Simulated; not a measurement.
# Timings for CHAlS: r²SCAN, CCSD(T) and more

CHAlS (SMILES [CH-]1[Al][S]1) has 4 atoms, and is taken here with a charge of −1 and with spin multiplicity 2. A run at the CCSD(T)/def2-SVPD level (79 basis functions) finished in 4.8 s, on 1 thread of an Arm Neoverse V2. Every run below took under ten seconds.

Neighbour distances: Al–S 2.44 Å, C–S 1.77 Å, Al–C 1.92 Å, C–H 1.10 Å. Single points, computed with an electronic-structure code. Settings: unrestricted. Each one ran with 1 thread of an Arm Neoverse V2.
- PBE0 (def2-TZVPD, 135 functions; also forces): 6.3 s; energy −679.05997 hartree
- MP2 (def2-TZVPPD, 153 functions; 11 frozen orbitals): 7.2 s; energy −678.30685 hartree, correlation energy −0.39460 hartree
- CCSD(T) (def2-SVPD, 79 functions; 11 frozen orbitals): 4.8 s; energy −678.02678 hartree, correlation energy −0.37312 hartree

No ratio to PBE0/def2-TZVPD is drawn for MP2/def2-TZVPPD or CCSD(T)/def2-SVPD, since the runs differ in settings. The highest filled level lies above zero in at least one run, where the extra charge is then held only by the finite basis.

Another geometry was used too. Neighbour distances: Al–S 2.44 Å, C–S 1.78 Å, Al–C 1.93 Å, C–H 1.10 Å. Single point, run with an electronic-structure code. Settings: def2-SVPD (79 functions); unrestricted; no search from other starts. r²SCAN-D4 took 3.6 s on 1 thread of an Arm Neoverse V2. Result: energy −679.02652 hartree.

The CCSD(T)/def2-SVPD run was launched with `dft run input.yaml --threads 1 --pin off --max-ram 2610MiB --events-out events.jsonl --progress --plain --runs-dir runs`.

Each time is the wall time of a single run on a shared host, where other jobs can slow it. The times of the program are those of a development build of December 2026. Unless noted, its times include a search for a lower state from other starts. The results hold for the settings shown, and need not be converged.
